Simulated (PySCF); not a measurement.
# Timings for C8H7NS: PBE and B3LYP

C8H7NS (SMILES N#CCC1C=CC1C=C=S) has 17 atoms, and is taken here as neutral and with spin multiplicity 1. An NMR calculation at the B3LYP/pcSseg-1 level (212 basis functions) finished in 30 s in PySCF, on 1 thread of an AMD EPYC 7B13 (Zen 3). Every run below took under a minute.

Neighbour distances: C–S 1.56 Å, C–N 1.14 Å, C–C 1.30 to 1.57 Å, C–H 1.07 to 1.09 Å. NMR calculations, run with PySCF 2.14.0 (with in-house routines). Settings: pcSseg-1 (212 functions); density fitting. Each run used 1 thread of an AMD EPYC 7B13 (Zen 3).

| Method | Mean C shielding (ppm) | Mean H shielding (ppm) | HOMO–LUMO gap (eV) | Wall time | Notes |
| --- | --- | --- | --- | --- | --- |
| PBE | 72.4 | 27.25 | 2.28 | 25 s | continuum solvent, dimethylsulfoxide |
| B3LYP | 69.1 | 27.51 | 3.86 | 30 s | continuum solvent, acetone |

No ratio is drawn from the two times, since the runs differ in settings.

Each time is the wall time of a single run on a shared host, where other jobs can slow it. The results hold for the settings shown, and need not be converged.
